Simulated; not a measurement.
# AlBH6O: results and run times by method

AlBH6O has 9 atoms, and is taken here as neutral and with spin multiplicity 1. A geometry optimisation at the BHLYP-D4/def2-SVP level (76 basis functions) needed 45 s, on 1 thread of an Arm Neoverse V1. Every run below took under a minute.

Neighbour distances at the start: Al–O 1.70 Å, Al–H 1.56 to 1.57 Å, O–H 0.97 Å, B–H 1.19 to 1.20 Å. No bond of normal length joins BH3 and AlH3O, which come within 1.87 Å. Geometry optimisation, run with an electronic-structure code. Settings: def2-SVP (76 functions). BHLYP-D4 took 45 s on 1 thread of an Arm Neoverse V1. Result: energy −345.94618 hartree, dipole 2.02 D.

Neighbour distances at the start: Al–O 1.74 Å, Al–H 1.59 to 1.60 Å, O–H 0.99 Å, B–H 1.20 to 1.22 Å. No bond of normal length joins BH3 and AlH3O, which come within 1.87 Å. Geometry optimisation, run with an electronic-structure code. Settings: def2-SVP (76 functions). PBE-D4 took 47 s on 1 thread of an Intel Xeon Platinum 8259CL (Cascade Lake). Result: energy −345.71536 hartree, dipole 1.95 D.

The BHLYP-D4 run was launched with `dft run input.yaml --threads 1 --pin off --max-ram 2048MiB --backend cpu --events-out ev --progress --plain --runs-dir out`.

Times are wall-clock times, each measured once on a shared host, where other jobs can slow it. The times of the program are those of a development build of December 2026. Unless noted, its times include a search for a lower state from other starts. Results belong to these settings; their convergence is not shown here.
